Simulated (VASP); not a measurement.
# NdIn: results and run times by method

The system is a crystal of composition NdIn. A run at the r²SCAN level (2 atoms, 8×8×8 k mesh) took 6.8 min in VASP, with 1 MPI rank on an Intel Xeon. Every run below took under ten minutes.

Cell: 2 atoms, space group Pm-3m, edges of 3.868 Å, angles of 90°, 28.93 Å³ per atom. Single points with populations, computed with VASP 6.6.1. Settings: plane waves to 600 eV with PAW (In_d, Nd); spin-polarised.
- LDA (7×7×7 mesh): 25 s with 1 MPI rank on an Intel Xeon 6975P-C (Granite Rapids); no gap, pressure −3.0 GPa, net moment 3.71 μB
- PBE (10×10×10 mesh): 90 s with 1 MPI rank on an Intel Xeon Platinum 8559C (Emerald Rapids); no gap, pressure 1.4 GPa, net moment 3.93 μB

No ratio is drawn from the two times, since the runs differ in hardware and settings.

Another cell: 2 atoms, space group Pm-3m, edges of 3.833 Å, angles of 90°, 28.16 Å³ per atom. Single point with populations, run with VASP 6.6.1. Settings: plane waves to 800 eV with PAW (In_d, Nd); an 8×8×8 k mesh; spin-polarised. r²SCAN took 6.8 min with 1 MPI rank on an Intel Xeon. Result: no gap, pressure 3.4 GPa, net moment 3.88 μB.

The time of r²SCAN includes a first step with PBE, which took 2.1 min.

Each step of the r²SCAN run was launched with `mpirun -np 1 vasp_std > vasp.out`.

Times are wall-clock times, each measured once on a shared host, where other jobs can slow it. Some runs may not have reached the lowest state. Results belong to these settings; their convergence is not shown here.
